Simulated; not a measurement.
# Timings for Si63C63Te: PBE, HSE06 and more

The system is a supercell of composition Si63C63Te with a charge of −1 per cell. A run at the HSE06 level (127 atoms, 1×1×1 shifted k mesh) needed 86 s, on one NVIDIA H100 GPU and 5 threads of an AMD EPYC 7R13 (Zen 3), building on an earlier run. Every run below took under five minutes.

Cell: 127 atoms, edges of 12.388 Å, angles of 60°, 10.58 Å³ per atom. Single points with forces, computed with an electronic-structure code. Settings: spin-polarised; total moment held. Each run used one NVIDIA H100 GPU and 5 threads of an AMD EPYC 7R13 (Zen 3).
- PBE (plane waves to 420 eV with PAW (an earlier set); 1×1×1 shifted mesh; started from an earlier run): 4.2 s; no gap, largest force 0.010 eV/Å, net moment 3.00 μB
- r²SCAN (plane waves to 500 eV with PAW (an earlier set); 2×2×2 shifted mesh): 12 s; no gap, largest force 0.494 eV/Å, net moment 3.00 μB
- HSE06 (plane waves to 420 eV with PAW (an earlier set); 1×1×1 shifted mesh; started from an earlier run; also populations, field gradients and analysis of states): 86 s; largest force 0.272 eV/Å

No ratio to PBE is drawn for r²SCAN or HSE06, since the runs differ in settings. At one k point in this cell, the results of HSE06 may be off.

Each time is the wall time of a single run on a host shared with other jobs, which makes it rough. Other jobs may have used the GPU too. The times of the program are those of a development build of December 2026. With spin, its times can include a search for a lower state. The 1×1×1 mesh is coarse, and a denser one would cost more. Results belong to these settings; their convergence is not shown here.
